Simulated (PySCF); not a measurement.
# C4H9BCl at 3 levels of theory: results, times and hardware

C4H9BCl (SMILES Cl[BH2-]C1CCC1) has 15 atoms, and is taken here with a charge of −1 and with spin multiplicity 1. An NMR calculation at the PBE0/pcSseg-1 level (154 basis functions) took 19 s in PySCF, on 1 thread of an Arm Neoverse V2.

Neighbour distances include: B–Cl 1.89 Å, C–C 1.53 to 1.55 Å, B–C 1.63 Å, C–H 1.09 to 1.10 Å. NMR calculations, run with PySCF 2.14.0 (with in-house routines). Settings: density fitting. Hardware for each run: 1 thread of an Arm Neoverse V2.

| Method | Basis | Mean C shielding (ppm) | Mean H shielding (ppm) | HOMO–LUMO gap (eV) | Wall time | Notes |
| --- | --- | --- | --- | --- | --- | --- |
| BHandHLYP | aug-pcSseg-1 (244 functions) | 156.8 | 29.94 | 5.99 | 29 s | also field gradients |
| CAM-B3LYP | pcSseg-1 (154 functions) | 155.9 | 29.93 | 9.25 | 21 s | also fields on a grid |
| PBE0 | pcSseg-1 (154 functions) | 157.6 | 29.82 | 7.05 | 19 s | also field gradients and fields on a grid |

No ratio to BHandHLYP/aug-pcSseg-1 is drawn for CAM-B3LYP/pcSseg-1 or PBE0/pcSseg-1, since the runs differ in settings.

Times are wall-clock times, each measured once on a shared host, where other jobs can slow it. The results hold for the settings shown, and need not be converged.
